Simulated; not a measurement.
Timings for C3H12BNSi: BLYP, B3LYP and more

C3H12BNSi (SMILES BCC(N)C[SiH3]) has 18 atoms, and is taken here as neutral and with spin multiplicity 1. A geometry optimisation at the B3LYP/STO-3G level (46 basis functions) needed 2.5 min, on 1 thread of an Arm Neoverse V1. Every run below took under five minutes.

Neighbour distances at the start include: Si–C 1.88 Å, C–N 1.50 Å, C–C 1.53 to 1.57 Å, B–C 1.63 Å. Geometry optimisations, run with an electronic-structure code. Settings: STO-3G (46 functions).

Method   Energy (hartree)  Dipole (D)  Wall time  Hardware                                             Notes
BLYP-D4  −484.64303        1.42        2.9 min    1 thread, Intel Xeon Platinum 8259CL (Cascade Lake)  unrestricted
HF       −482.91779        1.36        99 s       1 thread, AMD EPYC (Zen 3)
B3LYP    −484.81338        1.39        2.5 min    1 thread, Arm Neoverse V1                            unrestricted

No ratio to BLYP-D4 is drawn for B3LYP, since the runs differ in hardware and settings.

The B3LYP run was launched with:
    dft run input.yaml --threads 1 --pin off --max-ram 2048MiB --backend cpu --events-out ev --progress --plain --runs-dir out

Times are wall-clock times, each measured once on a host shared with other jobs, which makes it rough. The times of the program are those of a development build of December 2026. Unless noted, its times include a search for a lower state from other starts. The results hold for the settings shown, and need not be converged.
